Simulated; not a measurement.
# The cost of calculations on LiZr31O64

The system is a supercell of composition LiZr31O64 with a charge of −2 per cell. A relaxation of the atoms at the HSE06 level (96 atoms, 1×1×1 shifted k mesh) needed 2.8 min, on one NVIDIA GB200 GPU and 8 threads of an Arm Neoverse V2.

Starting cell: 96 atoms, edges of 10.256, 10.423 and 10.590 Å, angles of 90°, 99.6° and 90°, 11.63 Å³ per atom. Relaxation of the atoms, computed with an electronic-structure code. Further output: populations and analysis of states. Settings: plane waves to 420 eV with PAW; a 1×1×1 shifted k mesh; spin-polarised; symmetry off. HSE06 took 2.8 min on one NVIDIA GB200 GPU and 8 threads of an Arm Neoverse V2. Result: gap 2.31 eV, net moment 1.00 μB.

Starting cell: 96 atoms, edges of 10.256, 10.423 and 10.590 Å, angles of 90°, 99.6° and 90°, 11.63 Å³ per atom. Its atoms' positions may differ from those above. Relaxation of the atoms, computed with an electronic-structure code. Further output: populations. Settings: plane waves to 420 eV with PAW; a 1×1×1 shifted k mesh; spin-polarised; symmetry off. PBEsol took 20 s on one NVIDIA GB300 GPU and 8 threads of an Arm Neoverse V2. Result: gap 0.13 eV, net moment 1.00 μB.

The HSE06 run was launched with `dft run in.yaml --threads 8 --pin off --max-ram 118750MiB --runs-dir r --events-out ev --progress --plain --backend cuda --devices 0, --max-vram 170GiB`.

Times are wall-clock times, each measured once on a shared host, where other jobs can slow it. Other jobs may have used the GPU too. The program was a development build of December 2026, and later builds may differ in speed. With spin, its times can include a search for a lower state. Gaps lie between the cell's highest filled and lowest empty level on the k mesh. The results hold for the settings shown, and need not be converged.
